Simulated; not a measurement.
Timings for PtZn: PBE and r²SCAN

The system is a crystal of composition PtZn. A relaxation of cell and atoms at the r²SCAN level (2 atoms, 6×6×6 k mesh) took 12 s, on 1 thread of a virtual AMD Turin (Zen 5). Every run below took under a minute.

Starting cell: 2 atoms, space group Pm-3m, edges of 3.080 Å, angles of 90°, 14.60 Å³ per atom. Relaxations of cell and atoms, computed with an electronic-structure code. Settings: no spin polarisation.

Method  Basis        k mesh    Relaxed volume (Å³/atom)  Gap (eV)  Wall time  Hardware
PBE     PAW, 420 eV  20×20×20  14.60                     none      26 s       1 thread, Intel Xeon Platinum 8488C (Sapphire Rapids)
r²SCAN  PAW, 500 eV  6×6×6     14.15                     none      12 s       1 thread, virtual AMD Turin (Zen 5)

No ratio is drawn from the two times, since the runs differ in hardware and settings.

The r²SCAN run was launched with:
    dft run input.yaml --threads 1 --pin off --max-ram 3072MiB --backend cpu --events-out ev --progress --plain --runs-dir out

Times are wall-clock times, each measured once on a host shared with other jobs, which makes it rough. The program was a development build of December 2026, and later builds may differ in speed. Results belong to these settings; their convergence is not shown here.
